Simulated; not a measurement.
# What PBE and CCSD(T) cost for BHS2O

BHS2O (SMILES SB1OS1) has 5 atoms, and is taken here as neutral and with spin multiplicity 1. A run at the CCSD(T)/def2-TZVPP level (160 basis functions) took 24 s, on 2 threads of an Arm Neoverse V2.

Neighbour distances: S–O 1.81 Å, B–S 1.77 Å, B–O 1.34 Å, S–H 1.34 Å. Single points, run with an electronic-structure code. Settings: def2-TZVPP (160 functions). Hardware for each run: 2 threads of an Arm Neoverse V2.

| Method | Energy (hartree) | Correlation energy (hartree) | HOMO–LUMO gap (eV) | Wall time | Notes |
| --- | --- | --- | --- | --- | --- |
| PBE-D4 | −896.70867 | – | – | 1.4 s |  |
| r²SCAN-D4 | −897.05054 | – | – | 3.2 s |  |
| B3LYP-D4 | −897.19738 | – | – | 2.2 s |  |
| PBE0-D4 | −896.76627 | – | 4.86 | 2.0 s |  |
| ωB97M-V | −897.08547 | – | – | 7.0 s |  |
| CCSD(T) | −896.01354 | −0.73845 | – | 24 s | 12 frozen orbitals |

On like hardware and at like settings, r²SCAN-D4 took about 2.3 times as long as PBE-D4, ωB97M-V about 5.0 times and CCSD(T) about 17 times.

The CCSD(T) run was launched with `dft run in.yaml --threads 2 --pin off --events-out ev --progress --plain --max-ram 4352MiB`.

Each time is the wall time of a single run on a shared host, where other jobs can slow it. The times of the program are those of a development build of December 2026. Unless noted, its times include a search for a lower state from other starts. Results belong to these settings; their convergence is not shown here.
